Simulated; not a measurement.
Timings for C4H6BrClF2: r²SCAN, CCSD(T) and more

C4H6BrClF2 (SMILES CC(Cl)(CBr)C(F)F) has 14 atoms, and is taken here as neutral and with spin multiplicity 1. A run at the CCSD(T)/def2-SVP level (164 basis functions) took 1.7 min, on 4 threads of an Arm Neoverse V1.

Neighbour distances include: C–Br 1.98 Å, C–Cl 1.84 Å, C–F 1.35 to 1.36 Å, C–C 1.52 to 1.54 Å. Single points, run with an electronic-structure code. Each run used 4 threads of an Arm Neoverse V1.

Method   Basis                       Energy (hartree)  Correlation energy (hartree)  Wall time  Notes
MP2      def2-TZVPP (360 functions)  −3387.56561       −1.64592                      17 s       20 frozen orbitals
CCSD(T)  def2-SVP (164 functions)    −3386.41033       −1.38507                      1.7 min    20 frozen orbitals

No cost ratio is given, since the runs differ in settings.

Another geometry was used too. Neighbour distances include: C–Br 1.94 Å, C–Cl 1.80 Å, C–F 1.35 to 1.36 Å, C–C 1.52 to 1.54 Å. Single point, computed with an electronic-structure code. Settings: def2-SVP (164 functions); no search from other starts. r²SCAN-D4 took 2.8 s on 4 threads of an Arm Neoverse V1. Result: energy −3389.15276 hartree.

The CCSD(T)/def2-SVP run was launched with:
    dft run input.yaml --threads 4 --pin off --max-ram 7830MiB --events-out events.jsonl --progress --plain --runs-dir runs

Times are wall-clock times, each measured once on a host shared with other jobs, which makes it rough. The program was a development build of December 2026, and later builds may differ in speed. Unless noted, its times include a search for a lower state from other starts. Results belong to these settings; their convergence is not shown here.
